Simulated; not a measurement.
# Timings for Hg3TeBr4: PBE, RPA@PBE and more

Hg3TeBr4 has 8 atoms, and is taken here as neutral and with spin multiplicity 1. A run at the RPA@PBE/def2-SVP level (250 basis functions) needed 19 s, on 6 threads of an Intel Xeon at 2.7 GHz, building on an earlier run. Every run below took under a minute.

Neighbour distances: Hg–Te 2.68 to 3.30 Å, Hg–Br 2.46 to 2.49 Å. Single points, run with an electronic-structure code. Settings: no search from other starts; core potential; started from an earlier run. Hardware for each run: 6 threads of an Intel Xeon at 2.7 GHz.
- PBE-D4 (def2-SVP, 250 functions): 4.9 s; energy −11022.65213 hartree, HOMO–LUMO gap 2.58 eV
- r²SCAN-D4 (def2-TZVP, 371 functions): 14 s; energy −11025.63581 hartree, HOMO–LUMO gap 2.93 eV
- PBE0-D4 (def2-SVP, 250 functions): 14 s; energy −11022.90884 hartree, HOMO–LUMO gap 4.35 eV
- MP2 (def2-SVP, 250 functions; 40 frozen orbitals): 15 s; energy −11015.33473 hartree, correlation energy −2.14531 hartree
- RPA@PBE (def2-SVP, 250 functions; 40 frozen orbitals): 19 s; energy −11015.94760 hartree, correlation energy −2.89647 hartree

No ratio to PBE-D4/def2-SVP is drawn for the higher levels, because of different settings or a start from an earlier run.

The RPA@PBE/def2-SVP run was launched with `dft run in.yaml --threads 6 --pin off --events-out ev --progress --plain --max-ram 7833MiB`.

Each time is the wall time of a single run on a shared host, where other jobs can slow it. The program was a development build of December 2026, and later builds may differ in speed. Results belong to these settings; their convergence is not shown here.
